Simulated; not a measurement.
# GeSi2HClF at 2 levels of theory: results, times and hardware

GeSi2HClF has 6 atoms, and is taken here as neutral and with spin multiplicity 2. A run at the r²SCAN-D4/def2-SVP level (105 basis functions) needed 2.8 s, on 2 threads of an Intel Xeon 6975P-C (Granite Rapids). Every run below took under ten seconds.

Neighbour distances include: Ge–Cl 2.38 Å, Ge–Si 2.52 Å, Ge–F 1.89 Å, Si–Cl 2.58 Å. Single points, run with an electronic-structure code. Settings: unrestricted. Each one ran with 2 threads of an Intel Xeon 6975P-C (Granite Rapids).

| Method | Basis | Energy (hartree) | Wall time | Notes |
| --- | --- | --- | --- | --- |
| r²SCAN-D4 | def2-SVP (105 functions) | −3215.81759 | 2.8 s | no search from other starts |
| HF | STO-3G (51 functions) | −3176.07205 | 1.3 s |  |

No ratio is drawn from the two times, since the runs differ in settings. ⟨S²⟩ of the unrestricted determinant reaches 1.01, against 0.75 for a pure spin state.

The r²SCAN-D4/def2-SVP run was launched with `dft run input.yaml --threads 2 --pin off --max-ram 4350MiB --events-out events.jsonl --progress --plain --runs-dir runs`.

Each time is the wall time of a single run on a shared host, where other jobs can slow it. The times of the program are those of a development build of December 2026. Unless noted, its times include a search for a lower state from other starts. The results hold for the settings shown, and need not be converged.
